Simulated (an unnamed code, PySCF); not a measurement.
The cost of calculations on C7H4O2

C7H4O2 (SMILES C#Cc1coccc1=O) has 13 atoms, and is taken here as neutral and with spin multiplicity 1. A run at the CCSD(T)/def2-SVP level (146 basis functions) finished in 47 s in the unnamed code, on 4 threads of an Arm Neoverse V1.

Neighbour distances: C–O 1.21 to 1.34 Å, C–C 1.20 to 1.48 Å, C–H 1.05 to 1.08 Å. TDDFT calculations with polarisability, run with PySCF 2.14.0 (with in-house routines). Settings: density fitting. Each one ran with 1 thread of an Intel Xeon Platinum 8488C (Sapphire Rapids).

Method  Basis                      Lowest singlet excitation (eV)  HOMO–LUMO gap (eV)  Notes
OLYP    6-31++G** (186 functions)  3.44                            3.37                3 singlets and 2 triplets
PBE0    def2-SVPD (218 functions)  4.06                            5.70                6 singlets and 2 triplets

Another geometry was used too. Neighbour distances: C–O 1.22 to 1.35 Å, C–C 1.21 to 1.50 Å, C–H 1.07 to 1.09 Å. Single points, computed with the unnamed code. Each run used 4 threads of an Arm Neoverse V1.

Method   Basis                       Energy (hartree)  Correlation energy (hartree)  Wall time  Notes
MP2      def2-TZVPP (335 functions)  −418.71404        −1.52146                      13 s       9 frozen orbitals
CCSD(T)  def2-SVP (146 functions)    −418.04500        −1.33150                      47 s       9 frozen orbitals

No ratio is drawn from the two times, since the runs differ in settings.

Neighbour distances: C–O 1.21 to 1.34 Å, C–C 1.20 to 1.48 Å, C–H 1.05 to 1.08 Å. Single point, run with the unnamed code. Settings: def2-SVP (146 functions); no search from other starts. r²SCAN-D4 took 2.2 s on 4 threads of an Arm Neoverse V1. Result: energy −418.95799 hartree.

The CCSD(T)/def2-SVP run was launched with:
    dft run input.yaml --threads 4 --pin off --max-ram 7830MiB --events-out events.jsonl --progress --plain --runs-dir runs

Each time is the wall time of a single run on a shared host, where other jobs can slow it. The times of the unnamed code are those of a development build of December 2026. Unless noted, its times include a search for a lower state from other starts. Results belong to these settings; their convergence is not shown here.
